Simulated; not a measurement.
How long does PBE0 take for VH12O6?

VH12O6 has 19 atoms, and is taken here with a charge of +3 and with spin multiplicity 3, which need not be its ground state. A run at the PBE0-D4/def2-TZVP level (303 basis functions) needed 23 s, on 4 threads of an Intel Xeon 6975P-C (Granite Rapids).

Neighbour distances: V–O 2.13 Å, O–H 0.98 Å. Single points, computed with an electronic-structure code. Settings: def2-TZVP (303 functions); unrestricted; no search from other starts. Each one ran with 4 threads of an Intel Xeon 6975P-C (Granite Rapids).

Method     Energy (hartree)  Wall time  Notes
PBE-D4     −1401.09035       9.0 s      started from an earlier run
r²SCAN-D4  −1401.55714       17 s       started from an earlier run
PBE0-D4    −1401.11176       23 s

No ratio to PBE-D4 is drawn for r²SCAN-D4 or PBE0-D4, because of different settings or a start from an earlier run.

The PBE0-D4 run was launched with:
    dft run in.yaml --threads 4 --pin off --events-out ev --progress --plain --max-ram 9574MiB

Times are wall-clock times, each measured once on a host shared with other jobs, which makes it rough. The times of the program are those of a development build of December 2026. Results belong to these settings; their convergence is not shown here.
